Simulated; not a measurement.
The cost of calculations on BSiSbH6S

BSiSbH6S (SMILES SB[SiH2][SbH2]) has 10 atoms, and is taken here as neutral and with spin multiplicity 1. A run at the CCSD(T)/def2-TZVPP level (249 basis functions) needed 3.2 min, on 4 threads of an Arm Neoverse V1. Every run below took under five minutes.

Neighbour distances include: Si–Sb 2.59 Å, B–S 1.77 Å, B–Si 1.99 Å, Sb–H 1.71 Å. Single points, computed with an electronic-structure code. Settings: core potential. Each run used 4 threads of an Arm Neoverse V1.

Method     Basis                       Energy (hartree)  Correlation energy (hartree)  HOMO–LUMO gap (eV)  Dipole (D)  Wall time  Notes
LDA        def2-TZVPP (249 functions)  −953.20700        –                             3.30                –           1.4 s
revPBE-D4  def2-TZVPP (249 functions)  −956.36984        –                             3.41                –           2.1 s
B97M-V     def2-TZVPP (249 functions)  −956.27449        –                             3.76                –           11 s
r²SCAN-D4  def2-TZVPP (249 functions)  −956.45989        –                             3.77                0.85        6.0 s      also forces
HSE06-D4   def2-TZVPP (249 functions)  −956.13188        –                             4.35                –           4.2 s
PBE0-D4    def2-TZVPP (249 functions)  −956.15056        –                             5.09                –           3.8 s
ωB97X-V    def2-TZVPP (249 functions)  −956.30433        –                             9.14                –           9.5 s
PBE-QIDH   def2-TZVPP (249 functions)  −955.76429        –                             –                   –           7.0 s      15 frozen orbitals
MP2        def2-QZVPP (459 functions)  −954.99666        −1.03266                      –                   –           23 s       15 frozen orbitals
RPA@PBE    def2-TZVPP (249 functions)  −955.14475        −1.26463                      –                   –           6.5 s      15 frozen orbitals
CCSD(T)    def2-TZVPP (249 functions)  −954.78350        −0.84218                      –                   –           3.2 min    15 frozen orbitals

At the same numerical settings on the same kind of machine, PBE-QIDH/def2-TZVPP took about 5.0 times as long as LDA/def2-TZVPP, RPA@PBE/def2-TZVPP about 4.7 times and CCSD(T)/def2-TZVPP about 140 times. No ratio to LDA/def2-TZVPP is drawn for r²SCAN-D4/def2-TZVPP or MP2/def2-QZVPP, since the runs differ in settings.

The CCSD(T)/def2-TZVPP run was launched with:
    dft run in.yaml --threads 4 --pin off --events-out ev --progress --plain --max-ram 10444MiB

Each time is the wall time of a single run on a host shared with other jobs, which makes it rough. The times of the program are those of a development build of December 2026. Unless noted, its times include a search for a lower state from other starts. Results belong to these settings; their convergence is not shown here.
